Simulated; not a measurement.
C7H13NO: results and run times by method

C7H13NO (SMILES CNC=CC(=O)C(C)C) has 22 atoms, and is taken here as neutral and with spin multiplicity 1. A run at the CCSD(T)/def2-TZVPP level (461 basis functions) took 26 s, on one NVIDIA H100 GPU and 4 threads of an AMD EPYC 7R13 (Zen 3).

Neighbour distances include: C–O 1.22 Å, C–N 1.35 to 1.44 Å, C–C 1.35 to 1.53 Å, N–H 1.01 Å. Single points, computed with an electronic-structure code. Each one ran with one NVIDIA H100 GPU and 4 threads of an AMD EPYC 7R13 (Zen 3).

Method     Basis                       Energy (hartree)  Correlation energy (hartree)  HOMO–LUMO gap (eV)  Dipole (D)  Wall time  Notes
BLYP-D4    def2-TZVPP (461 functions)  −404.55731        –                             3.33                –           1.9 s
revPBE-D4  def2-TZVPP (461 functions)  −404.62738        –                             3.31                –           2.0 s
B97M-V     def2-TZVPP (461 functions)  −404.67241        –                             4.00                –           2.7 s
r²SCAN-D4  def2-TZVPP (461 functions)  −404.46141        –                             3.74                6.22        2.4 s      also forces
HSE06-D4   def2-TZVPP (461 functions)  −404.20244        –                             4.79                –           2.4 s
PBE0-D4    def2-TZVPP (461 functions)  −404.22636        –                             5.56                –           2.0 s
ωB97X-V    def2-TZVPP (461 functions)  −404.57091        –                             9.84                –           2.8 s
B2PLYP     def2-TZVPP (461 functions)  −404.34134        –                             –                   –           2.9 s      9 frozen orbitals
MP2        def2-QZVPP (903 functions)  −403.83616        −1.72197                      –                   –           5.5 s      9 frozen orbitals
RPA@PBE    def2-TZVPP (461 functions)  −404.62346        −2.62364                      –                   –           3.5 s      9 frozen orbitals
CCSD(T)    def2-TZVPP (461 functions)  −403.84643        −1.75058                      –                   –           26 s       9 frozen orbitals

No ratio to BLYP-D4/def2-TZVPP is drawn for the higher levels, because of different settings or a GPU on a shared host.

The CCSD(T)/def2-TZVPP run was launched with:
    dft run in.yaml --threads 4 --pin off --events-out ev --progress --plain --max-ram 63488MiB --backend cuda --devices 0, --max-vram 37GiB

Times are wall-clock times, each measured once on a host shared with other jobs, which makes it rough. Other jobs may have used the GPU too. The times of the program are those of a development build of December 2026. Unless noted, its times include a search for a lower state from other starts. The results hold for the settings shown, and need not be converged.
